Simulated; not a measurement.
Co2Ge at 2 levels of theory: results, times and hardware

The system is a crystal of composition Co2Ge. A run at the r²SCAN level (3 atoms, 12×12×12 k mesh) took 1.8 min, on 1 thread of an Intel Xeon Platinum 8259CL (Cascade Lake).

Cell: 3 atoms, space group F-43m, edges of 3.872 Å, angles of 60°, 13.68 Å³ per atom. Single points with forces, stress and populations, run with an electronic-structure code. Settings: a 12×12×12 k mesh; spin-polarised. Each one ran with 1 thread of an Intel Xeon Platinum 8259CL (Cascade Lake).

Method  Basis        Gap (eV)  Pressure (GPa)  Net moment (μB)  Wall time  Notes
PBE     PAW, 420 eV  none      0.0             2.56             77 s       started from an earlier run; also bands on a path, DOS, Bader charges and fields on a grid
r²SCAN  PAW, 500 eV  none      −0.2            3.29             1.8 min

No cost ratio is given, since the runs differ in settings.

The r²SCAN run was launched with:
    dft run input.yaml --threads 1 --pin off --max-ram 2560MiB --backend cpu --events-out ev --progress --plain --runs-dir out

Each time is the wall time of a single run on a host shared with other jobs, which makes it rough. The program was a development build of December 2026, and later builds may differ in speed. With spin, its times can include a search for a lower state. Some runs may not have reached the lowest state. Results belong to these settings; their convergence is not shown here.
